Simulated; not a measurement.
# Timings for C14H12O2Os: PBE, CCSD(T) and more

C14H12O2Os has 29 atoms, and is taken here as neutral and with spin multiplicity 1. A run at the CCSD(T)/def2-SVP level (316 basis functions) finished in 41 s, on one NVIDIA H100 GPU and 2 threads of an AMD EPYC 7R13 (Zen 3), building on an earlier run. Every run below took under a minute.

Neighbour distances: Os–C 1.87 to 2.33 Å, C–O 1.17 Å, C–C 1.40 to 1.49 Å, C–H 1.10 to 1.11 Å. Single points, computed with an electronic-structure code. Settings: no search from other starts; core potential; started from an earlier run. Each run used one NVIDIA H100 GPU and 2 threads of an AMD EPYC 7R13 (Zen 3).

| Method | Basis | Energy (hartree) | Correlation energy (hartree) | HOMO–LUMO gap (eV) | Wall time | Notes |
| --- | --- | --- | --- | --- | --- | --- |
| PBE-D4 | def2-SVP (316 functions) | −780.70047 | – | 3.51 | 15 s |  |
| r²SCAN-D4 | def2-TZVP (608 functions) | −781.90240 | – | 3.80 | 13 s | density fitting |
| PBE0-D4 | def2-SVP (316 functions) | −780.66597 | – | 5.34 | 14 s |  |
| MP2 | def2-TZVP (608 functions) | −780.23123 | −3.21879 | – | 13 s | 16 frozen orbitals |
| CCSD(T) | def2-SVP (316 functions) | −779.03984 | −2.81866 | – | 41 s | 16 frozen orbitals |

No ratio to PBE-D4/def2-SVP is drawn for the higher levels, because of different settings or a start from an earlier run.

The CCSD(T)/def2-SVP run was launched with `dft run in.yaml --threads 2 --pin off --events-out ev --progress --plain --max-ram 32768MiB --backend cuda --devices 0, --max-vram 18GiB`.

Each time is the wall time of a single run on a shared host, where other jobs can slow it. Other jobs may have used the GPU too. The times of the program are those of a development build of December 2026. The results hold for the settings shown, and need not be converged.
